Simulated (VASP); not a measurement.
The cost of calculations on EuI2

The system is a slab of composition EuI2. A run at the r²SCAN level (3 atoms, 6×6×1 k mesh) took 78 min in VASP, with 1 MPI rank on an Intel Xeon.

Cell: 3 atoms, edges of 4.477, 4.477 and 32.000 Å, angles of 90°, 90° and 120°. Single points with forces, stress, populations and fields on a grid, run with VASP 6.6.1. Settings: a 6×6×1 k mesh; spin-polarised. Hardware for each run: 1 MPI rank on an Intel Xeon.

Method        Basis                Gap (eV)  Largest force (eV/Å)  Net moment (μB)  Wall time  Notes
PBE-D3(BJ)+U  PAW (Eu, I), 520 eV  2.50      0.032                 7.00             16 min     U = 6 eV on Eu
r²SCAN        PAW (Eu, I), 800 eV  0.79      0.033                 7.00             78 min

No ratio is drawn from the two times, since the runs differ in settings. The time of r²SCAN includes a first step with PBE, which took 30 min.

Each step of the r²SCAN run was launched with:
    mpirun -np 1 vasp_std > vasp.out

Each time is the wall time of a single run on a shared host, where other jobs can slow it. Gaps lie between the cell's highest filled and lowest empty level on the k mesh. Results belong to these settings; their convergence is not shown here.
